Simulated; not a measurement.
# How long does r²SCAN take for TiGeS3?

The system is a crystal of composition TiGeS3. A run at the r²SCAN level (5 atoms, 12×12×4 k mesh) finished in 53 s, on 1 thread of an Intel Xeon Platinum 8259CL (Cascade Lake). Every run below took under five minutes.

Cell: 5 atoms, space group P3m1, edges of 3.466, 3.466 and 10.581 Å, angles of 90°, 90° and 120°, 22.01 Å³ per atom. Single points with forces and stress, computed with an electronic-structure code. Settings: a 12×12×4 k mesh; no spin polarisation. Each one ran with 1 thread of an Intel Xeon Platinum 8259CL (Cascade Lake).

| Method | Basis | Gap (eV) | Pressure (GPa) | Largest force (eV/Å) | Wall time | Notes |
| --- | --- | --- | --- | --- | --- | --- |
| PBE | PAW, 420 eV | none | 0.0 | 0.003 | 2.8 min | also bands on a path, DOS, Bader charges, populations and fields on a grid |
| r²SCAN | PAW, 500 eV | none | −1.0 | 0.367 | 53 s |  |

No cost ratio is given, since the runs differ in settings.

The r²SCAN run was launched with `dft run input.yaml --threads 1 --pin off --max-ram 2560MiB --backend cpu --events-out ev --progress --plain --runs-dir out`.

Times are wall-clock times, each measured once on a host shared with other jobs, which makes it rough. The times of the program are those of a development build of December 2026. Results belong to these settings; their convergence is not shown here.
